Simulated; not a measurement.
# C2H9BSSi at 4 levels of theory: results, times and hardware

C2H9BSSi (SMILES BC[SiH](C)S) has 14 atoms, and is taken here as neutral and with spin multiplicity 1. A run at the CCSD(T)/def2-SVP level (123 basis functions) took 7.2 s, on 2 threads of an Intel Xeon 6975P-C (Granite Rapids). Every run below took under a minute.

Neighbour distances include: Si–S 2.17 Å, Si–C 1.88 to 1.91 Å, B–C 1.54 Å, S–H 1.35 Å. Single points, run with an electronic-structure code. Each one ran with 2 threads of an Intel Xeon 6975P-C (Granite Rapids).

| Method | Basis | Energy (hartree) | Correlation energy (hartree) | HOMO–LUMO gap (eV) | Dipole (D) | Wall time | Notes |
| --- | --- | --- | --- | --- | --- | --- | --- |
| PBE0 | def2-SVPD (183 functions) | −793.51194 | – | 5.82 | 1.41 | 5.1 s | also forces |
| MP2 | def2-TZVPP (303 functions) | −792.98376 | −0.75991 | – | – | 8.7 s | 13 frozen orbitals |
| CCSD(T) | def2-SVP (123 functions) | −792.56438 | −0.69811 | – | – | 7.2 s | 13 frozen orbitals |

No ratio to PBE0/def2-SVPD is drawn for MP2/def2-TZVPP or CCSD(T)/def2-SVP, since the runs differ in settings.

Neighbour distances at the start include: Si–S 2.18 Å, Si–C 1.78 to 1.88 Å, B–C 1.56 Å, S–H 1.42 Å. Geometry optimisation, computed with an electronic-structure code. Settings: 6-31G* (101 functions). r²SCAN-D4 took 46 s on 2 threads of an AMD EPYC 7B13 (Zen 3). Result: energy −794.02524 hartree, dipole 1.35 D.

The CCSD(T)/def2-SVP run was launched with `dft run input.yaml --threads 2 --pin off --max-ram 5220MiB --events-out events.jsonl --progress --plain --runs-dir runs`.

Each time is the wall time of a single run on a host shared with other jobs, which makes it rough. The times of the program are those of a development build of December 2026. Unless noted, its times include a search for a lower state from other starts. The results hold for the settings shown, and need not be converged.
